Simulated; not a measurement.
# CuBSiHO at 2 levels of theory: results, times and hardware

CuBSiHO (SMILES O[B-]#[Si][Cu]) has 5 atoms, and is taken here with a charge of −1 and with spin multiplicity 1. A run at the r²SCAN-D4/def2-SVPD level (109 basis functions) needed 2.0 s, on 2 threads of an Intel Xeon Platinum 8375C (Ice Lake). Every run below took under ten seconds.

Neighbour distances: Cu–Si 1.76 Å, B–Si 1.55 Å, B–O 1.27 Å, O–H 0.97 Å. Single points, run with an electronic-structure code. Each one ran with 2 threads of an Intel Xeon Platinum 8375C (Ice Lake).

| Method | Basis | Energy (hartree) | HOMO–LUMO gap (eV) | Wall time | Notes |
| --- | --- | --- | --- | --- | --- |
| r²SCAN-D4 | def2-SVPD (109 functions) | −2030.06041 | 0.91 | 2.0 s | no search from other starts |
| HF | STO-3G (38 functions) | −2004.46703 | – | 1.5 s |  |

No cost ratio is given, since the runs differ in settings. The highest filled level lies above zero in at least one run, where the extra charge is then held only by the finite basis.

The r²SCAN-D4/def2-SVPD run was launched with `dft run input.yaml --threads 2 --pin off --max-ram 4350MiB --events-out events.jsonl --progress --plain --runs-dir runs`.

Times are wall-clock times, each measured once on a shared host, where other jobs can slow it. The program was a development build of December 2026, and later builds may differ in speed. Unless noted, its times include a search for a lower state from other starts. The results hold for the settings shown, and need not be converged.
